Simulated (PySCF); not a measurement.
# The cost of calculations on C6H11ClO

C6H11ClO (SMILES CCCC(C)C(=O)Cl) has 19 atoms, and is taken here as neutral and with spin multiplicity 1. An NMR calculation at the PBE0/pcSseg-1 level (198 basis functions) finished in 41 s in PySCF, on 1 thread of an Arm Neoverse V1.

Neighbour distances: C–Cl 1.78 Å, C–O 1.18 Å, C–C 1.50 to 1.54 Å, C–H 1.09 Å. NMR calculations with field gradients, run with PySCF 2.14.0 (with in-house routines). Settings: pcSseg-1 (198 functions); density fitting. Each one ran with 1 thread of an Arm Neoverse V1.
- OPBE (also a triplet excitation): 55 s; mean C shielding 130.7 ppm, mean H shielding 30.23 ppm, HOMO–LUMO gap 4.92 eV
- PW91 (continuum solvent, acetone; also a triplet excitation): 31 s; mean C shielding 120.5 ppm, mean H shielding 30.11 ppm, HOMO–LUMO gap 4.92 eV
- PBE0 (also fields on a grid): 41 s; mean C shielding 128.3 ppm, mean H shielding 30.31 ppm, HOMO–LUMO gap 7.46 eV

No ratio to OPBE is drawn for PBE0, since the runs differ in settings.

Each time is the wall time of a single run on a shared host, where other jobs can slow it. The results hold for the settings shown, and need not be converged.
